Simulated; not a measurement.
# The cost of calculations on AlNH3OBr

AlNH3OBr (SMILES [Br][AlH-]1[NH][OH+]1) has 7 atoms, and is taken here as neutral and with spin multiplicity 1. A run at the r²SCAN-D4/def2-SVP level (93 basis functions) finished in 1.1 s, on 2 threads of an Intel Xeon Platinum 8375C (Ice Lake). Every run below took under ten seconds.

Neighbour distances include: Al–Br 2.25 Å, Al–O 1.94 Å, Al–N 1.81 Å, N–O 1.51 Å. Single points, run with an electronic-structure code. Each run used 2 threads of an Intel Xeon Platinum 8375C (Ice Lake).

| Method | Basis | Energy (hartree) | HOMO–LUMO gap (eV) | Wall time | Notes |
| --- | --- | --- | --- | --- | --- |
| r²SCAN-D4 | def2-SVP (93 functions) | −2947.79628 | 5.08 | 1.1 s | no search from other starts |
| HF | STO-3G (40 functions) | −2913.06739 | – | 0.30 s |  |

No ratio is drawn from the two times, since the runs differ in settings.

The r²SCAN-D4/def2-SVP run was launched with `dft run input.yaml --threads 2 --pin off --max-ram 4350MiB --events-out events.jsonl --progress --plain --runs-dir runs`.

Each time is the wall time of a single run on a shared host, where other jobs can slow it. The program was a development build of December 2026, and later builds may differ in speed. Unless noted, its times include a search for a lower state from other starts. The results hold for the settings shown, and need not be converged.
